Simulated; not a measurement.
# C18H8S8 at 2 levels of theory: results, times and hardware

C18H8S8 has 34 atoms, and is taken here with a charge of −1 and with spin multiplicity 2. A run at the PBE0-D4/def2-TZVP level (902 basis functions) finished in 18 s, on one NVIDIA H100 GPU and 2 threads of an AMD EPYC 7R13 (Zen 3).

Neighbour distances: C–S 1.74 to 1.77 Å, C–C 1.39 to 1.44 Å, S–H 1.37 Å, C–H 1.10 Å. Single points, computed with an electronic-structure code. Settings: def2-TZVP (902 functions); unrestricted; no search from other starts; density fitting. Each one ran with one NVIDIA H100 GPU and 2 threads of an AMD EPYC 7R13 (Zen 3).

| Method | Energy (hartree) | Wall time | Notes |
| --- | --- | --- | --- |
| PBE-D4 | −3874.55172 | 14 s | started from an earlier run |
| PBE0-D4 | −3874.81364 | 18 s |  |

No cost ratio is given, since the runs differ in settings.

The PBE0-D4 run was launched with `dft run in.yaml --threads 2 --pin off --events-out ev --progress --plain --max-ram 32768MiB --backend cuda --devices 0, --max-vram 18GiB`.

Times are wall-clock times, each measured once on a host shared with other jobs, which makes it rough. Other jobs may have used the GPU too. The program was a development build of December 2026, and later builds may differ in speed. Results belong to these settings; their convergence is not shown here.
